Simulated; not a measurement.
Al48SeO71 at 5 levels of theory: results, times and hardware

The system is a supercell of composition Al48SeO71. A run at the HSE06 level (120 atoms, 1×1×1 shifted k mesh) needed 9.2 min, on 7 threads of an Arm Neoverse V2. Every run below took under ten minutes.

Cell: 120 atoms, edges of 9.548, 9.548 and 13.014 Å, angles of 90°, 90° and 120°, 8.56 Å³ per atom. Single points with forces, populations and analysis of states, computed with an electronic-structure code. Settings: a 1×1×1 shifted k mesh; no spin polarisation; symmetry off.

Method  Basis        Gap (eV)  Largest force (eV/Å)  Wall time  Hardware
LDA     PAW, 420 eV  5.44      0.127                 3.5 s      1 × NVIDIA H100 + 5 threads, AMD EPYC 7R13 (Zen 3)
PBE     PAW, 420 eV  5.56      0.070                 3.8 s      1 × NVIDIA H100 + 5 threads, AMD EPYC 7R13 (Zen 3)
r²SCAN  PAW, 500 eV  6.34      0.137                 6.1 s      1 × NVIDIA H100 + 5 threads, AMD EPYC 7R13 (Zen 3)
HSE06   PAW, 420 eV  7.10      0.160                 9.2 min    7 threads, Arm Neoverse V2
PBE0    PAW, 420 eV  7.86      0.163                 32 s       1 × NVIDIA H100 + 5 threads, AMD EPYC 7R13 (Zen 3)

No ratio to PBE is drawn for r²SCAN, HSE06 or PBE0, because of different hardware or settings or a GPU on a shared host. The gap is 1.54 eV wider with HSE06 than with PBE.

The HSE06 run was launched with:
    dft run in.yaml --threads 7 --pin off --max-ram 13300MiB --runs-dir r --events-out ev --progress --plain

Each time is the wall time of a single run on a host shared with other jobs, which makes it rough. Other jobs may have used the GPU too. The times of the program are those of a development build of December 2026. Gaps lie between the cell's highest filled and lowest empty level on the k mesh. The 1×1×1 mesh is coarse, and a denser one would cost more. Results belong to these settings; their convergence is not shown here.
